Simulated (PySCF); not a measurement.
# How long does B3LYP take for C2H4AlCl2Ga?

C2H4AlCl2Ga (SMILES C#[C][GaH-]1[Cl+][AlH2-][Cl+]1) has 10 atoms, and is taken here as neutral and with spin multiplicity 1. An NMR calculation at the B3LYP/pcSseg-1 level (167 basis functions) finished in 21 s in PySCF, on 1 thread of an Arm Neoverse V1. Every run below took under a minute.

Neighbour distances include: Ga–Cl 2.37 Å, Ga–C 1.90 Å, Al–Cl 2.31 Å, C–C 1.22 Å. NMR calculations, run with PySCF 2.14.0 (with in-house routines). Settings: pcSseg-1 (167 functions); density fitting. Each one ran with 1 thread of an Arm Neoverse V1.

| Method | Mean C shielding (ppm) | Mean H shielding (ppm) | HOMO–LUMO gap (eV) | Wall time |
| --- | --- | --- | --- | --- |
| KT2 | 93.5 | 26.75 | 5.01 | 26 s |
| PBE | 83.7 | 26.85 | 5.07 | 26 s |
| B3LYP | 82.0 | 27.23 | 6.73 | 21 s |
| LC-ωPBE | 85.8 | 27.26 | 12.07 | 32 s |
| PBE0 | 85.6 | 27.06 | 7.18 | 17 s |

On like hardware and at like settings, B3LYP took about 0.81 times as long as PBE. A ratio under one can come from fewer iterations or a quieter host. No ratio to PBE is drawn for LC-ωPBE or PBE0, because of possibly different loads on the hosts.

Times are wall-clock times, each measured once on a shared host, where other jobs can slow it. Results belong to these settings; their convergence is not shown here.
